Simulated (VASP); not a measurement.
# The cost of calculations on SiClF

The system is a crystal of composition SiClF. A run at the HSE06 level (6 atoms, 3×3×2 k mesh) finished in 8.0 min in VASP, with 1 MPI rank on an AMD EPYC 7R13 (Zen 3). Every run below took under ten minutes.

Cell: 6 atoms, space group P4/nmm, edges of 3.716, 3.716 and 6.267 Å, angles of 90°, 14.43 Å³ per atom. Single points with forces and stress, computed with VASP 6.6.1. Settings: plane waves to 520 eV with PAW (Cl, F, Si); no spin polarisation. Each one ran with 1 MPI rank on an AMD EPYC 7R13 (Zen 3).
- PBE (7×7×4 mesh; also fields on a grid): 39 s; gap 1.86 eV, pressure 9.2 GPa, largest force 0.529 eV/Å
- HSE06 (3×3×2 mesh): 8.0 min; gap 2.91 eV, pressure 7.3 GPa, largest force 0.400 eV/Å

No ratio is drawn from the two times, since the runs differ in settings. The time of HSE06 includes a first step with PBE, which took 12 s. A busy host probably lengthened the runs of PBE and HSE06.

Each step of the HSE06 run was launched with `mpirun -np 1 vasp_std > vasp.out`.

Times are wall-clock times, each measured once on a host shared with other jobs, which makes it rough. Gaps are read on the k mesh, which can miss the band edges. The results hold for the settings shown, and need not be converged.
